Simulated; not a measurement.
# C4H7BF2Se at 2 levels of theory: results, times and hardware

C4H7BF2Se (SMILES CC1(B(F)F)C[Se]C1) has 15 atoms, and is taken here as neutral and with spin multiplicity 1. A run at the r²SCAN-D4/def2-SVP level (165 basis functions) took 2.4 s, on 4 threads of an Arm Neoverse V2. Every run below took under ten seconds.

Neighbour distances include: C–Se 1.98 Å, B–F 1.32 Å, C–C 1.54 Å, B–C 1.59 Å. Single points, computed with an electronic-structure code. Each run used 4 threads of an Arm Neoverse V2.

| Method | Basis | Energy (hartree) | Wall time | Notes |
| --- | --- | --- | --- | --- |
| r²SCAN-D4 | def2-SVP (165 functions) | −2782.05640 | 2.4 s | no search from other starts |
| HF | STO-3G (60 functions) | −2747.84219 | 0.28 s |  |

No ratio is drawn from the two times, since the runs differ in settings.

The r²SCAN-D4/def2-SVP run was launched with `dft run input.yaml --threads 4 --pin off --max-ram 7830MiB --events-out events.jsonl --progress --plain --runs-dir runs`.

Each time is the wall time of a single run on a host shared with other jobs, which makes it rough. The times of the program are those of a development build of December 2026. Unless noted, its times include a search for a lower state from other starts. The results hold for the settings shown, and need not be converged.
